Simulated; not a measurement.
# How long does r²SCAN take for C2HOZn?

C2HOZn has 5 atoms, and is taken here with a charge of +1 and with spin multiplicity 1. A run at the r²SCAN-D4/def2-SVP level (78 basis functions) took 5.4 s, on 1 thread of an AMD EPYC (Zen 3). Every run below took under ten seconds.

Neighbour distances: Zn–C 1.87 Å, C–O 1.24 Å, C–C 1.23 Å, O–H 0.98 Å. Single points, computed with an electronic-structure code. Each one ran with 1 thread of an AMD EPYC (Zen 3).

| Method | Basis | Energy (hartree) | Wall time | Notes |
| --- | --- | --- | --- | --- |
| r²SCAN-D4 | def2-SVP (78 functions) | −1930.55202 | 5.4 s | no search from other starts |
| HF | STO-3G (34 functions) | −1906.26675 | 2.5 s |  |

No ratio is drawn from the two times, since the runs differ in settings.

The r²SCAN-D4/def2-SVP run was launched with `dft run input.yaml --threads 1 --pin off --max-ram 2610MiB --events-out events.jsonl --progress --plain --runs-dir runs`.

Each time is the wall time of a single run on a shared host, where other jobs can slow it. The times of the program are those of a development build of December 2026. Unless noted, its times include a search for a lower state from other starts. The results hold for the settings shown, and need not be converged.
